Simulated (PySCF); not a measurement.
# How long does CAM-B3LYP take for C5H15P?

C5H15P has 21 atoms, and is taken here as neutral and with spin multiplicity 1. A run at the CAM-B3LYP-D3(BJ)/ma-def2-SVP level (187 basis functions) finished in 28 s in PySCF, on 1 thread of an Intel Xeon at 2.7 GHz. Every run below took under a minute.

Neighbour distances: C–P 1.85 to 1.96 Å, C–H 1.09 Å. Single points, run with PySCF 2.14.0 (with in-house routines). Settings: ma-def2-SVP (187 functions); density fitting. Each run used 1 thread of an Intel Xeon at 2.7 GHz.

| Method | Energy (hartree) | HOMO–LUMO gap (eV) | Dipole (D) | Wall time |
| --- | --- | --- | --- | --- |
| r²SCAN | −540.44764 | 4.82 | 0.01 | 58 s |
| CAM-B3LYP-D3(BJ) | −540.48805 | 7.44 | 0.01 | 28 s |

On like hardware and at like settings, CAM-B3LYP-D3(BJ) took about 0.47 times as long as r²SCAN. A ratio under one can come from fewer iterations or a quieter host.

Each time is the wall time of a single run on a host shared with other jobs, which makes it rough. The results hold for the settings shown, and need not be converged.
